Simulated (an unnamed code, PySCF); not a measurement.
# C2H9BGeS at 3 levels of theory: results, times and hardware

C2H9BGeS (SMILES B[CH2][GeH2][S]C) has 14 atoms, and is taken here as neutral and with spin multiplicity 1. An NMR calculation at the PBE0/pcSseg-1 level (161 basis functions) finished in PySCF.

Neighbour distances include: Ge–S 2.21 Å, Ge–C 2.01 Å, C–S 1.82 Å, B–C 1.55 Å. Single points, run with the unnamed code. Each run used 4 threads of an Arm Neoverse V1.
- r²SCAN-D4 (def2-SVP, 137 functions; no search from other starts): 2.0 s; energy −2581.10404 hartree
- HF (STO-3G, 51 functions): 0.22 s; energy −2549.39581 hartree

No ratio is drawn from the two times, since the runs differ in settings.

Another geometry was used too. Neighbour distances include: Ge–S 2.21 Å, Ge–C 2.01 Å, C–S 1.83 Å, B–C 1.55 Å. NMR calculation with field gradients, run with PySCF 2.14.0 (with in-house routines). Settings: pcSseg-1 (161 functions); density fitting; PBE0. Result: mean C shielding 165.9 ppm, mean H shielding 27.60 ppm, HOMO–LUMO gap 5.45 eV.

The r²SCAN-D4/def2-SVP run was launched with `dft run input.yaml --threads 4 --pin off --max-ram 7830MiB --events-out events.jsonl --progress --plain --runs-dir runs`.

Each time is the wall time of a single run on a shared host, where other jobs can slow it. The unnamed code was a development build of December 2026, and later builds may differ in speed. Unless noted, its times include a search for a lower state from other starts. The results hold for the settings shown, and need not be converged.
